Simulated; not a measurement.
# Timings for In5Ga3N8: PBEsol and HSE06

The system is a periodic cell of composition In5Ga3N8. A run at the HSE06+SOC level (96 atoms, 1×1×1 k mesh) finished in 22 min, on one NVIDIA H100 GPU and 4 threads of an AMD EPYC 7R13 (Zen 3).

Cell: 96 atoms, space group P1, edges of 10.215, 11.765 and 11.038 Å, angles of 90°, 13.82 Å³ per atom. Single point with forces, populations, fields on a grid and analysis of states, computed with an electronic-structure code. Settings: plane waves to 420 eV with fully relativistic PAW; a 1×1×1 k mesh; noncollinear spin. HSE06+SOC took 22 min on one NVIDIA H100 GPU and 4 threads of an AMD EPYC 7R13 (Zen 3). Result: gap 1.40 eV, largest force 0.149 eV/Å.

Starting cell: 96 atoms, space group P1, edges of 10.207, 11.786 and 11.026 Å, angles of 90°, 13.82 Å³ per atom. Relaxation of the atoms and part of the cell, computed with an electronic-structure code. Further output: populations and fields on a grid. Settings: plane waves to 420 eV with PAW; a 1×1×1 shifted k mesh; no spin polarisation; symmetry off. PBEsol took 16 s on one NVIDIA H100 GPU and 4 threads of an AMD EPYC 7R13 (Zen 3). Result: relaxed volume 13.82 Å³/atom, gap 1.58 eV.

The HSE06+SOC run was launched with `dft run in.yaml --threads 4 --pin off --max-ram 38950MiB --runs-dir r --events-out ev --progress --plain --backend cuda --devices 0, --max-vram 37GiB`.

Each time is the wall time of a single run on a host shared with other jobs, which makes it rough. Other jobs may have used the GPU too. The program was a development build of December 2026, and later builds may differ in speed. With spin, its times can include a search for a lower state. Gaps are read on the k mesh, which can miss the band edges. The results hold for the settings shown, and need not be converged.
